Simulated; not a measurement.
# The cost of calculations on VIF3

VIF3 has 5 atoms, and is taken here as neutral and with spin multiplicity 2. A geometry optimisation at the PBE0-D4/def2-SVP level (99 basis functions) needed 2.2 min, on 1 thread of an Arm Neoverse V2. Every run below took under five minutes.

Neighbour distances at the start: V–I 2.53 Å, V–F 1.72 to 1.73 Å. Geometry optimisations, computed with an electronic-structure code. Settings: def2-SVP (99 functions); unrestricted; core potential. Each run used 1 thread of an Arm Neoverse V2.

| Method | Energy (hartree) | Dipole (D) | Wall time |
| --- | --- | --- | --- |
| PBE-D4 | −1540.59044 | 0.57 | 82 s |
| PBE0-D4 | −1540.58826 | 0.64 | 2.2 min |

No cost ratio is given, because of possibly different numbers of steps.

The PBE0-D4 run was launched with `dft run input.yaml --threads 1 --pin off --max-ram 2560MiB --backend cpu --events-out ev --progress --plain --runs-dir out`.

Each time is the wall time of a single run on a host shared with other jobs, which makes it rough. The times of the program are those of a development build of December 2026. Unless noted, its times include a search for a lower state from other starts. The results hold for the settings shown, and need not be converged.
